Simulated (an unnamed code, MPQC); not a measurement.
# C2H5N at 3 levels of theory: results, times and hardware

C2H5N (SMILES C=NC) has 8 atoms, and is taken here as neutral and with spin multiplicity 3, which need not be its ground state. A run at the MP2/def2-TZVP level (123 basis functions) finished in 6.3 s in the unnamed code, on 1 thread of an Arm Neoverse V1. Every run below took under a minute.

Neighbour distances: C–N 1.26 to 1.44 Å, C–H 1.09 to 1.10 Å. Single points, run with the unnamed code. Settings: unrestricted. Each one ran with 1 thread of an Arm Neoverse V1.
- PBE-QIDH (x2c-SVPall, 67 functions; 3 frozen orbitals): 3.6 s; energy −133.51670 hartree
- MP2 (def2-TZVP, 123 functions; 3 frozen orbitals): 6.3 s; energy −133.46835 hartree, correlation energy −0.48602 hartree

No cost ratio is given, since the runs differ in settings.

The geometry is the same as above. Single point, run with MPQC 2.3.1. Settings: STO-3G (20 functions); unrestricted; started from an earlier run. B3PW91 took 10 s on 1 thread of an Intel Xeon Platinum 8488C (Sapphire Rapids). Result: energy −132.04450 hartree.

The MP2/def2-TZVP run was launched with `dft run in.yaml --threads 1 --pin off --max-ram 3480MiB --events-out events.jsonl --progress --plain --runs-dir runs`.

Each time is the wall time of a single run on a host shared with other jobs, which makes it rough. The unnamed code was a development build of December 2026, and later builds may differ in speed. Unless noted, its times include a search for a lower state from other starts. The results hold for the settings shown, and need not be converged.
